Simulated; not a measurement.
# How long does r²SCAN take for C2H3LiOZn?

C2H3LiOZn has 8 atoms, and is taken here as neutral and with spin multiplicity 1. A run at the r²SCAN-D4/def2-SVP level (97 basis functions) needed 1.4 s, on 1 thread of an AMD EPYC 9R45 (Zen 5).

Neighbour distances include: Zn–O 2.34 Å, Li–Zn 2.44 Å, C–O 1.25 Å, C–C 1.52 Å. Single points, computed with an electronic-structure code. Hardware for each run: 1 thread of an AMD EPYC 9R45 (Zen 5).

| Method | Basis | Energy (hartree) | Wall time | Notes |
| --- | --- | --- | --- | --- |
| r²SCAN-D4 | def2-SVP (97 functions) | −1939.63597 | 1.4 s | no search from other starts |
| HF | STO-3G (41 functions) | −1914.98867 | 0.62 s |  |

No cost ratio is given, since the runs differ in settings.

The r²SCAN-D4/def2-SVP run was launched with `dft run input.yaml --threads 1 --pin off --max-ram 2610MiB --events-out events.jsonl --progress --plain --runs-dir runs`.

Times are wall-clock times, each measured once on a host shared with other jobs, which makes it rough. The times of the program are those of a development build of December 2026. Unless noted, its times include a search for a lower state from other starts. Results belong to these settings; their convergence is not shown here.
